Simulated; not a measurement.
# C4H5FN2Se: results and run times by method

C4H5FN2Se (SMILES CC(F)c1cn[se]n1) has 13 atoms, and is taken here as neutral and with spin multiplicity 1. A run at the CCSD(T)/def2-SVP level (155 basis functions) finished in 96 s, on 2 threads of an Intel Xeon at 2.7 GHz. Every run below took under five minutes.

Neighbour distances include: N–Se 1.82 Å, C–F 1.39 Å, C–N 1.31 Å, C–C 1.45 to 1.52 Å. Single points, run with an electronic-structure code. Each one ran with 2 threads of an Intel Xeon at 2.7 GHz.
- MP2 (def2-TZVPP, 335 functions; 16 frozen orbitals): 33 s; energy −2764.24031 hartree, correlation energy −1.57538 hartree
- CCSD(T) (def2-SVP, 155 functions; 16 frozen orbitals): 96 s; energy −2763.30072 hartree, correlation energy −1.36603 hartree

No ratio is drawn from the two times, since the runs differ in settings.

Another geometry was used too. Neighbour distances include: N–Se 1.76 Å, C–F 1.38 Å, C–N 1.30 to 1.31 Å, C–C 1.42 to 1.52 Å. Single point, run with an electronic-structure code. Settings: def2-SVP (155 functions); no search from other starts. r²SCAN-D4 took 4.2 s on 2 threads of an Intel Xeon at 2.7 GHz. Result: energy −2765.54400 hartree.

The CCSD(T)/def2-SVP run was launched with `dft run input.yaml --threads 2 --pin off --max-ram 5220MiB --events-out events.jsonl --progress --plain --runs-dir runs`.

Times are wall-clock times, each measured once on a shared host, where other jobs can slow it. The times of the program are those of a development build of December 2026. Unless noted, its times include a search for a lower state from other starts. The results hold for the settings shown, and need not be converged.
